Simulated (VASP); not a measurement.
# The cost of calculations on LaTeBr

The system is a slab of composition LaTeBr. A run at the r²SCAN level (3 atoms, 9×9×1 k mesh) needed 11 min in VASP, with 1 MPI rank on an Intel Xeon.

Cell: 3 atoms, edges of 4.543, 4.543 and 32.000 Å, angles of 90°, 90° and 120°. Single points with forces and stress, computed with VASP 6.6.1. Settings: a 9×9×1 k mesh; no spin polarisation. Each run used 1 MPI rank on an Intel Xeon.

| Method | Basis | Gap (eV) | Largest force (eV/Å) | Wall time | Notes |
| --- | --- | --- | --- | --- | --- |
| PBE-D3(BJ) | PAW (Br, La, Te), 400 eV | 2.43 | 0.002 | 3.4 min | also fields on a grid |
| r²SCAN | PAW (Br, La, Te), 440 eV | 2.77 | 0.059 | 11 min |  |

No ratio is drawn from the two times, since the runs differ in settings. The time of r²SCAN includes a first step with PBE, which took 3.3 min.

Each step of the r²SCAN run was launched with `mpirun -np 1 vasp_std > vasp.out`.

Each time is the wall time of a single run on a shared host, where other jobs can slow it. Gaps lie between the cell's highest filled and lowest empty level on the k mesh. The results hold for the settings shown, and need not be converged.
